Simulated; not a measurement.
# How long does CCSD(T) take for C2F3O?

C2F3O has 6 atoms, and is taken here as neutral and with spin multiplicity 2. A run at the CCSD(T)/def2-SVP level (84 basis functions) finished in 38 s, on 1 thread of an Intel Xeon Platinum 8259CL (Cascade Lake).

Neighbour distances: C–F 1.30 to 1.34 Å, C–O 1.19 Å, C–C 1.44 Å. Single points, run with an electronic-structure code. Settings: def2-SVP (84 functions); unrestricted. Each one ran with 1 thread of an Intel Xeon Platinum 8259CL (Cascade Lake).

| Method | Energy (hartree) | Correlation energy (hartree) | Wall time | Notes |
| --- | --- | --- | --- | --- |
| PBE | −450.12684 | – | 2.8 s |  |
| SVWN5 | −447.47811 | – | 1.4 s |  |
| r²SCAN | −450.36041 | – | 6.0 s |  |
| HF | −448.50103 | – | 1.8 s |  |
| B3LYP | −450.55550 | – | 4.5 s |  |
| CAM-B3LYP | −450.43014 | – | 4.8 s |  |
| PBE0-D4 | −450.11786 | – | 4.2 s |  |
| B2PLYP | −450.19645 | – | 5.4 s | 6 frozen orbitals |
| MP2 | −449.45065 | −0.94962 | 2.1 s | 6 frozen orbitals |
| RPA@PBE | −449.84834 | −1.41752 | 5.1 s | 6 frozen orbitals |
| CCSD(T) | −449.49782 | −0.99678 | 38 s | 6 frozen orbitals |

No ratio to PBE is drawn for the higher levels, because of different settings or searches for a lower state. MP2 gives 95 % of the correlation energy of CCSD(T).

The CCSD(T) run was launched with `dft run run.yaml --threads 1 --pin off --max-ram 3480MiB --events-out events.jsonl --progress --plain --runs-dir runs`.

Times are wall-clock times, each measured once on a host shared with other jobs, which makes it rough. The times of the program are those of a development build of December 2026. Unless noted, its times include a search for a lower state from other starts. The results hold for the settings shown, and need not be converged.
